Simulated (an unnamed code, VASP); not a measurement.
Timings for Ba2CaP2: r²SCAN

The system is a crystal of composition Ba2CaP2. A relaxation of cell and atoms at the r²SCAN+rVV10 level (5 atoms, 6×6×4 k mesh) finished in 64 min in VASP, with 1 MPI rank on an Intel Xeon.

Starting cell: 5 atoms, space group P-3m1, edges of 5.158, 5.158 and 6.789 Å, angles of 90°, 90° and 120°, 31.29 Å³ per atom. Relaxation of cell and atoms, computed with VASP 6.6.1. Settings: plane waves to 550 eV with PAW (Ba_sv, Ca_sv, P); a 6×6×4 k mesh; no spin polarisation. r²SCAN+rVV10 took 64 min with 1 MPI rank on an Intel Xeon. Result: relaxed volume 32.81 Å³/atom, gap 0.62 eV.

The time of r²SCAN+rVV10 includes a first relaxation with PBE, which took 7.8 min.

Starting cell: 5 atoms, space group P-3m1, edges of 4.896, 4.896 and 8.115 Å, angles of 90°, 90° and 120°, 33.69 Å³ per atom. Relaxation of cell and atoms, computed with the unnamed code. Settings: plane waves to 420 eV with PAW; a 6×6×4 k mesh; no spin polarisation; PBEsol. Result: relaxed volume 31.29 Å³/atom, gap 0.34 eV.

Each step of the r²SCAN+rVV10 run was launched with:
    mpirun -np 1 vasp_std > vasp.out

Each time is the wall time of a single run on a shared host, where other jobs can slow it. Gaps are read on the k mesh, which can miss the band edges. Results belong to these settings; their convergence is not shown here.
